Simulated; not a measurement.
What r²SCAN and CCSD(T) cost for CH5BSe

CH5BSe (SMILES B[Se]C) has 8 atoms, and is taken here as neutral and with spin multiplicity 1. A run at the CCSD(T)/def2-TZVP level (140 basis functions) took 16 s, on 2 threads of an Intel Xeon 6975P-C (Granite Rapids). Every run below took under a minute.

Neighbour distances: C–Se 1.95 Å, B–Se 1.88 Å, C–H 1.09 Å, B–H 1.19 Å. Single points, computed with an electronic-structure code. Each run used 2 threads of an Intel Xeon 6975P-C (Granite Rapids).

Method   Basis                       Energy (hartree)  Correlation energy (hartree)  HOMO–LUMO gap (eV)  Dipole (D)  Wall time  Notes
PBE0     def2-TZVPD (176 functions)  −2467.17042       –                             6.19                1.62        3.3 s      also forces
CCSD(T)  def2-TZVP (140 functions)   −2465.93777       −0.60300                      –                   –           16 s       11 frozen orbitals

No cost ratio is given, since the runs differ in settings.

Another geometry was used too. Neighbour distances: C–Se 1.97 Å, B–Se 1.86 Å, C–H 1.09 Å, B–H 1.17 Å. Single point, run with an electronic-structure code. Settings: def2-SVP (85 functions); no search from other starts. r²SCAN-D4 took 1.3 s on 2 threads of an Intel Xeon 6975P-C (Granite Rapids). Result: energy −2467.12365 hartree.

The CCSD(T)/def2-TZVP run was launched with:
    dft run input.yaml --threads 2 --pin off --max-ram 4350MiB --events-out events.jsonl --progress --plain --runs-dir runs

Times are wall-clock times, each measured once on a shared host, where other jobs can slow it. The times of the program are those of a development build of December 2026. Unless noted, its times include a search for a lower state from other starts. The results hold for the settings shown, and need not be converged.
